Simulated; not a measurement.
# The cost of calculations on CH5GaSi

CH5GaSi has 8 atoms, and is taken here as neutral and with spin multiplicity 1. A run at the CCSD(T)/def2-TZVPP level (191 basis functions) needed 68 s, on 2 threads of an Arm Neoverse V1.

Neighbour distances: Ga–C 2.05 Å, Si–C 1.86 Å, Si–H 1.49 Å, C–H 1.10 Å. Single points, computed with an electronic-structure code. Hardware for each run: 2 threads of an Arm Neoverse V1.

| Method | Basis | Energy (hartree) | Correlation energy (hartree) | HOMO–LUMO gap (eV) | Dipole (D) | Wall time | Notes |
| --- | --- | --- | --- | --- | --- | --- | --- |
| LDA | def2-TZVPP (191 functions) | −2250.87000 | – | 2.63 | – | 1.5 s |  |
| revPBE-D4 | def2-TZVPP (191 functions) | −2255.27347 | – | 2.75 | – | 2.6 s |  |
| B97M-V | def2-TZVPP (191 functions) | −2255.02279 | – | 2.95 | – | 13 s |  |
| r²SCAN-D4 | def2-TZVPP (191 functions) | −2255.39940 | – | 3.08 | 1.20 | 7.0 s | also forces |
| CAM-B3LYP-D4 | def2-TZVPP (191 functions) | −2255.57128 | – | 6.51 | – | 4.5 s |  |
| HSE06-D4 | def2-TZVPP (191 functions) | −2255.03251 | – | 3.63 | – | 4.2 s |  |
| PBE0-D4 | def2-TZVPP (191 functions) | −2255.04282 | – | 4.39 | – | 3.7 s |  |
| PBE-QIDH | def2-TZVPP (191 functions) | −2254.60484 | – | – | – | 7.5 s | 15 frozen orbitals |
| MP2 | def2-QZVPP (366 functions) | −2253.80155 | −0.77715 | – | – | 25 s | 15 frozen orbitals |
| RPA@PBE | def2-TZVPP (191 functions) | −2253.80077 | −0.87861 | – | – | 6.0 s | 15 frozen orbitals |
| CCSD(T) | def2-TZVPP (191 functions) | −2253.53799 | −0.56449 | – | – | 68 s | 15 frozen orbitals |

On like hardware and at like settings, PBE-QIDH/def2-TZVPP took about 5.0 times as long as LDA/def2-TZVPP, RPA@PBE/def2-TZVPP about 4.0 times and CCSD(T)/def2-TZVPP about 45 times. No ratio to LDA/def2-TZVPP is drawn for r²SCAN-D4/def2-TZVPP or MP2/def2-QZVPP, since the runs differ in settings.

The CCSD(T)/def2-TZVPP run was launched with `dft run in.yaml --threads 2 --pin off --events-out ev --progress --plain --max-ram 4352MiB`.

Times are wall-clock times, each measured once on a host shared with other jobs, which makes it rough. The program was a development build of December 2026, and later builds may differ in speed. Unless noted, its times include a search for a lower state from other starts. The results hold for the settings shown, and need not be converged.
